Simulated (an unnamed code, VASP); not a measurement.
# How long does HSE06 take for TiRh?

The system is a crystal of composition TiRh. A run at the HSE06 level (2 atoms, 6×6×6 k mesh) needed 21 s in the unnamed code, on one NVIDIA H100 GPU and 2 threads of an AMD EPYC 7R13 (Zen 3).

Cell: 2 atoms, space group P4/mmm, edges of 2.988, 2.988 and 3.350 Å, angles of 90°, 14.95 Å³ per atom. Single points with forces and stress, computed with the unnamed code. Settings: no spin polarisation.

| Method | Basis | k mesh | Gap (eV) | Pressure (GPa) | Wall time | Hardware | Notes |
| --- | --- | --- | --- | --- | --- | --- | --- |
| PBE | PAW, 420 eV | 6×6×6 | none | 0.7 | 1.1 s | 1 thread, Arm Neoverse V2 |  |
| r²SCAN | PAW, 500 eV | 6×6×6 | none | −2.9 | 4.1 s | 1 thread, Arm Neoverse V1 |  |
| HSE06 | PAW, 420 eV | 6×6×6 | none | −4.9 | 21 s | 1 × NVIDIA H100 + 2 threads, AMD EPYC 7R13 (Zen 3) | also fields on a grid |
| r²SCAN0 | PAW, 500 eV | 5×5×4 | none | −7.8 | 59 s | 2 threads, AMD EPYC 7571 |  |
| r²SCANh | PAW, 500 eV | 5×5×4 | none | −5.0 | 48 s | 2 threads, AMD EPYC 7571 |  |

No ratio to PBE is drawn for the higher levels, since the runs differ in hardware and settings.

The starting cell is the same as above. Relaxations of cell and atoms, run with VASP 6.6.1. Settings: plane waves to 600 eV with PAW (Rh_pv, Ti_sv); no spin polarisation.

| Method | k mesh | Relaxed volume (Å³/atom) | Gap (eV) |
| --- | --- | --- | --- |
| PBEsol | 16×16×14 | 14.43 | none |
| r²SCAN | 14×14×12 | 14.78 | none |

Each step of the r²SCAN (VASP) run was launched with `mpirun -np 1 vasp_std > vasp.out`.

Each time is the wall time of a single run on a host shared with other jobs, which makes it rough. Other jobs may have used the GPU too. The unnamed code was a development build of December 2026, and later builds may differ in speed. The 5×5×4 mesh is coarse, and a denser one would cost more. Results belong to these settings; their convergence is not shown here.
